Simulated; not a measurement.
# How long does CCSD(T) take for CH4F2Si2?

CH4F2Si2 has 9 atoms, and is taken here as neutral and with spin multiplicity 1. A run at the CCSD(T)/def2-TZVPP level (233 basis functions) finished in 29 s, on 4 threads of an Intel Xeon 6975P-C (Granite Rapids). Every run below took under a minute.

Neighbour distances: Si–F 1.63 Å, Si–C 1.76 to 2.12 Å, Si–H 1.48 Å, C–H 1.09 Å. Single points, computed with an electronic-structure code. Each run used 4 threads of an Intel Xeon 6975P-C (Granite Rapids).

| Method | Basis | Energy (hartree) | Correlation energy (hartree) | HOMO–LUMO gap (eV) | Dipole (D) | Wall time | Notes |
| --- | --- | --- | --- | --- | --- | --- | --- |
| LDA | def2-TZVPP (233 functions) | −815.39314 | – | 1.36 | – | 0.85 s |  |
| BLYP-D4 | def2-TZVPP (233 functions) | −819.33984 | – | 1.39 | – | 1.2 s |  |
| B97M-V | def2-TZVPP (233 functions) | −819.13452 | – | 1.57 | – | 3.4 s |  |
| r²SCAN-D4 | def2-TZVPP (233 functions) | −819.19614 | – | 1.55 | 3.58 | 2.1 s | also forces |
| CAM-B3LYP-D4 | def2-TZVPP (233 functions) | −819.29832 | – | 4.62 | – | 1.7 s |  |
| HSE06-D4 | def2-TZVPP (233 functions) | −818.84702 | – | 2.03 | – | 1.7 s |  |
| PBE0-D4 | def2-TZVPP (233 functions) | −818.87014 | – | 2.74 | – | 1.5 s |  |
| B2PLYP | def2-TZVPP (233 functions) | −818.96923 | – | – | – | 2.5 s | 13 frozen orbitals |
| MP2 | def2-QZVPP (431 functions) | −818.10660 | −0.98523 | – | – | 11 s | 13 frozen orbitals |
| RPA@PBE | def2-TZVPP (233 functions) | −818.48973 | −1.47360 | – | – | 6.0 s | 13 frozen orbitals |
| CCSD(T) | def2-TZVPP (233 functions) | −818.07073 | −0.97971 | – | – | 29 s | 13 frozen orbitals |

At the same numerical settings on the same kind of machine, B2PLYP/def2-TZVPP took about 2.1 times as long as BLYP-D4/def2-TZVPP, RPA@PBE/def2-TZVPP about 5.0 times and CCSD(T)/def2-TZVPP about 24 times. No ratio to BLYP-D4/def2-TZVPP is drawn for r²SCAN-D4/def2-TZVPP or MP2/def2-QZVPP, since the runs differ in settings.

Each time is the wall time of a single run on a shared host, where other jobs can slow it. The times of the program are those of a development build of December 2026. Unless noted, its times include a search for a lower state from other starts. Results belong to these settings; their convergence is not shown here.
